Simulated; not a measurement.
# C2H4F2O at 2 levels of theory: results, times and hardware

C2H4F2O has 9 atoms, and is taken here with a charge of +1 and with spin multiplicity 2. A run at the PBE0/def2-TZVPD level (230 basis functions) needed 54 s, on 1 thread of an Arm Neoverse V2.

Neighbour distances include: C–F 1.39 Å, C–O 1.37 Å, C–C 1.52 Å, O–H 0.98 Å. Single point, computed with an electronic-structure code. Settings: def2-TZVPD (230 functions); unrestricted. PBE0 took 54 s on 1 thread of an Arm Neoverse V2. Result: energy −352.88312 hartree.

Another geometry was used too. Neighbour distances include: C–F 1.37 Å, C–O 1.35 Å, C–C 1.50 Å, O–H 0.96 Å. Single point with forces, run with an electronic-structure code. Settings: 6-31++G** (114 functions); unrestricted; no search from other starts. RPBE took 11 s on 2 threads of an Arm Neoverse V1. Result: energy −353.10491 hartree.

The PBE0/def2-TZVPD run was launched with `dft run input.yaml --threads 1 --pin off --max-ram 2610MiB --events-out events.jsonl --progress --plain --runs-dir runs`.

Each time is the wall time of a single run on a host shared with other jobs, which makes it rough. The program was a development build of December 2026, and later builds may differ in speed. Unless noted, its times include a search for a lower state from other starts. The results hold for the settings shown, and need not be converged.
